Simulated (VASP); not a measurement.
# SrO at 3 levels of theory: results, times and hardware

The system is a crystal of composition SrO. A run at the HSE06 level (2 atoms, 2×2×2 k mesh) finished in 74 s in VASP, with 1 MPI rank on an Intel Xeon Platinum 8259CL (Cascade Lake). Every run below took under five minutes.

Cell: 2 atoms, space group Imm2, edges of 3.649 Å, angles of 60°, 17.17 Å³ per atom. Single points with forces and stress, run with VASP 6.6.1. Settings: a 2×2×2 k mesh; no spin polarisation. Hardware for each run: 1 MPI rank on an Intel Xeon Platinum 8259CL (Cascade Lake).

| Method | Basis | Gap (eV) | Pressure (GPa) | Largest force (eV/Å) | Wall time | Notes |
| --- | --- | --- | --- | --- | --- | --- |
| PBE | PAW (O, Sr_sv), 600 eV | 3.11 | 2.7 | 0.113 | 8.7 s |  |
| HSE06 | PAW (O, Sr_sv), 520 eV | 4.74 | −0.1 | 0.056 | 74 s | also fields on a grid |
| PBE0 | PAW (O, Sr_sv), 520 eV | 5.54 | −0.2 | 0.056 | 43 s | also fields on a grid |

No ratio to PBE is drawn for HSE06 or PBE0, since the runs differ in settings. The times of HSE06 and PBE0 include a first step with PBE, which took 7.1 s and 6.2 s.

Each step of the HSE06 run was launched with `mpirun -np 1 vasp_std > vasp.out`.

Each time is the wall time of a single run on a host shared with other jobs, which makes it rough. Gaps are read on the k mesh, which can miss the band edges. The 2×2×2 mesh is coarse, and a denser one would cost more. The results hold for the settings shown, and need not be converged.
